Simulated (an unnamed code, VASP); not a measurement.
# SrCu2Si2 at 3 levels of theory: results, times and hardware

The system is a crystal of composition SrCu2Si2. A run at the r²SCAN50 level (5 atoms, 6×6×6 k mesh) took 2.7 min in the unnamed code, on 4 threads of an Arm Neoverse V1.

Cell: 5 atoms, space group I4/mmm, edges of 5.800 Å, angles of 137.4°, 137.4° and 61.7°, 17.64 Å³ per atom. Single points with forces, stress and populations, computed with the unnamed code. Settings: a 6×6×6 k mesh; no spin polarisation. Each run used 4 threads of an Arm Neoverse V1.

| Method | Basis | Gap (eV) | Pressure (GPa) | Largest force (eV/Å) | Wall time | Notes |
| --- | --- | --- | --- | --- | --- | --- |
| PBE | PAW, 420 eV | none | −0.5 | 0.052 | 3.0 s | also fields on a grid |
| r²SCAN50 | PAW, 500 eV | none | −1.5 | 0.568 | 2.7 min | also DOS |

No cost ratio is given, since the runs differ in settings.

Another cell: 5 atoms, space group I4/mmm, edges of 4.192, 4.192 and 5.805 Å, angles of 68.8°, 68.8° and 90°, 17.55 Å³ per atom. Single point with forces, stress and fields on a grid, computed with VASP 6.6.1. Settings: plane waves to 520 eV with PAW (Cu, Si, Sr_sv); a 7×7×7 k mesh; no spin polarisation; r²SCAN. Result: no gap, pressure −1.3 GPa, largest force 0.269 eV/Å.

The r²SCAN50 run was launched with `dft run input.yaml --threads 4 --pin off --max-ram 8192MiB --backend cpu --events-out ev --progress --plain --runs-dir out`.

Times are wall-clock times, each measured once on a host shared with other jobs, which makes it rough. The unnamed code was a development build of December 2026, and later builds may differ in speed. The results hold for the settings shown, and need not be converged.
